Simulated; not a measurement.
# What r²SCAN and CCSD(T) cost for C3H9NaSi

C3H9NaSi (SMILES C[Si](C)(C)[Na]) has 14 atoms, and is taken here as neutral and with spin multiplicity 1. A run at the CCSD(T)/def2-SVP level (120 basis functions) took 26 s, on 2 threads of an Intel Xeon at 2.5 GHz (Skylake/Cascade Lake).

Neighbour distances: Na–Si 2.80 Å, Si–C 1.92 Å, C–H 1.11 Å. Single points, run with an electronic-structure code. Each one ran with 2 threads of an Intel Xeon at 2.5 GHz (Skylake/Cascade Lake).
- PBE0 (def2-SVPD, 174 functions; also forces): 13 s; energy −570.92917 hartree, HOMO–LUMO gap 3.18 eV, dipole 6.12 D
- MP2 (def2-TZVPP, 293 functions; 9 frozen orbitals): 19 s; energy −570.52900 hartree, correlation energy −0.84602 hartree
- CCSD(T) (def2-SVP, 120 functions; 9 frozen orbitals): 26 s; energy −570.02699 hartree, correlation energy −0.63522 hartree

No ratio to PBE0/def2-SVPD is drawn for MP2/def2-TZVPP or CCSD(T)/def2-SVP, since the runs differ in settings.

Another geometry was used too. Neighbour distances: Na–Si 2.76 Å, Si–C 1.92 Å, C–H 1.09 Å. Single point, computed with an electronic-structure code. Settings: def2-SVP (120 functions); no search from other starts. r²SCAN-D4 took 4.8 s on 2 threads of an Intel Xeon at 2.5 GHz (Skylake/Cascade Lake). Result: energy −571.15621 hartree.

The CCSD(T)/def2-SVP run was launched with `dft run input.yaml --threads 2 --pin off --max-ram 4350MiB --events-out events.jsonl --progress --plain --runs-dir runs`.

Times are wall-clock times, each measured once on a shared host, where other jobs can slow it. The program was a development build of December 2026, and later builds may differ in speed. Unless noted, its times include a search for a lower state from other starts. The results hold for the settings shown, and need not be converged.
